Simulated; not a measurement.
How long does PBE0 take for Al4Sb3?

Al4Sb3 has 7 atoms, and is taken here with a charge of +1 and with spin multiplicity 3, which need not be its ground state. A run at the PBE0-D4/def2-TZVP level (298 basis functions) needed 48 s, on 4 threads of an Arm Neoverse V2. Every run below took under five minutes.

Neighbour distances: Al–Sb 2.66 to 2.73 Å, Al–Al 2.78 Å. Single points, computed with an electronic-structure code. Settings: def2-TZVP (298 functions); unrestricted; no search from other starts; core potential. Hardware for each run: 4 threads of an Arm Neoverse V2.

Method     Energy (hartree)  Wall time  Notes
PBE-D4     −1689.90983       25 s       started from an earlier run
r²SCAN-D4  −1690.60756       67 s       started from an earlier run
PBE0-D4    −1690.01192       48 s

No ratio to PBE-D4 is drawn for r²SCAN-D4 or PBE0-D4, because of different settings or a start from an earlier run.

The PBE0-D4 run was launched with:
    dft run in.yaml --threads 4 --pin off --events-out ev --progress --plain --max-ram 4787MiB

Each time is the wall time of a single run on a host shared with other jobs, which makes it rough. The times of the program are those of a development build of December 2026. The results hold for the settings shown, and need not be converged.
